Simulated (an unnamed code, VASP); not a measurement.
# What PBE and G₀W₀@PBE cost for MoTe2

The system is a crystal of composition MoTe2. A run at the G₀W₀@PBE level (3 atoms, 4×4×4 k mesh) took 19 min in the unnamed code, on 2 threads of an Intel Xeon Platinum 8259CL (Cascade Lake).

Cell: 3 atoms, space group R3m, edges of 7.393 Å, angles of 27.8°, 25.80 Å³ per atom. Single points, run with the unnamed code. Settings: no spin polarisation.

| Method | Basis | k mesh | Gap (eV) | Pressure (GPa) | Largest force (eV/Å) | Wall time | Hardware | Notes |
| --- | --- | --- | --- | --- | --- | --- | --- | --- |
| PBE | PAW, 420 eV | 6×6×6 | 0.90 | 1.9 | 0.205 | 1.5 s | 4 threads, Arm Neoverse V2 | also forces and stress |
| r²SCAN | PAW, 500 eV | 8×8×8 | 1.02 | 1.2 | 0.032 | 34 s | 2 threads, Intel Xeon at 2.5 GHz (Skylake/Cascade Lake) | also forces, stress, bands on a path and fields on a grid |
| HSE06 | PAW, 420 eV | 4×4×4 | 1.40 | −1.8 | 0.318 | 47 s | 4 threads, Intel Xeon Platinum 8375C (Ice Lake) | also forces, stress and bands on a path |
| G₀W₀@HSE06 | PAW, 420 eV | 4×4×4 | 1.41 | – | – | 7.6 min | 2 threads, Intel Xeon Platinum 8259CL (Cascade Lake) | 291 empty bands; screening to 140 eV; contour deformation |
| G₀W₀@LDA | PAW, 420 eV | 4×4×4 | 1.23 | – | – | 4.9 min | 2 threads, Intel Xeon Platinum 8259CL (Cascade Lake) | 291 empty bands; screening to 140 eV; contour deformation |
| G₀W₀@PBE | PAW, 420 eV | 4×4×4 | 1.27 | – | – | 19 min | 2 threads, Intel Xeon Platinum 8259CL (Cascade Lake) | 534 empty bands; screening to 210 eV; contour deformation |

No ratio to PBE is drawn for the higher levels, since the runs differ in hardware and settings. The 1.41 eV of G₀W₀@HSE06 is a quasiparticle gap; its starting point has 1.40 eV.

The cell is the same as above. Single points, run with VASP 6.6.1. Settings: no spin polarisation.

| Method | Basis | k mesh | Gap (eV) | Pressure (GPa) | Largest force (eV/Å) | Notes |
| --- | --- | --- | --- | --- | --- | --- |
| PBE | PAW (Mo_sv, Te), 520 eV | 8×8×8 | 0.91 | 1.9 | 0.212 | also forces and stress |
| r²SCAN | PAW (Mo_sv, Te), 520 eV | 8×8×8 | 1.02 | 1.3 | 0.006 | also forces and stress |
| G₀W₀@LDA | PAW (Mo_sv_GW, Te_GW), 500 eV | 4×4×4 | 1.23 | – | – | 304 bands; screening to 140 eV; PRECFOCK = Fast |

The gap is 0.11 eV wider with r²SCAN than with PBE. The 1.23 eV of G₀W₀@LDA is a quasiparticle gap; its starting point has 0.95 eV.

Starting cell: 3 atoms, space group R3m, edges of 7.136 Å, angles of 28.5°, 24.30 Å³ per atom. Relaxations of cell and atoms, computed with the unnamed code. Settings: an 8×8×8 k mesh; no spin polarisation. Hardware for each run: 2 threads of an Intel Xeon at 2.5 GHz (Skylake/Cascade Lake).

| Method | Basis | Relaxed volume (Å³/atom) | Gap (eV) | Wall time |
| --- | --- | --- | --- | --- |
| PBE-D4 | PAW, 420 eV | 24.42 | 0.77 | 55 s |
| r²SCAN+rVV10 | PAW, 500 eV | 25.80 | 1.01 | 4.1 min |

No cost ratio is given, since the runs differ in settings.

The G₀W₀@PBE run was launched with `dft run input.yaml --threads 2 --pin off --max-ram 3686MiB --backend cpu --events-out ev --progress --plain --runs-dir out`.

Each time is the wall time of a single run on a host shared with other jobs, which makes it rough. The unnamed code was a development build of December 2026, and later builds may differ in speed. Gaps are read on the k mesh, which can miss the band edges. The results hold for the settings shown, and need not be converged.
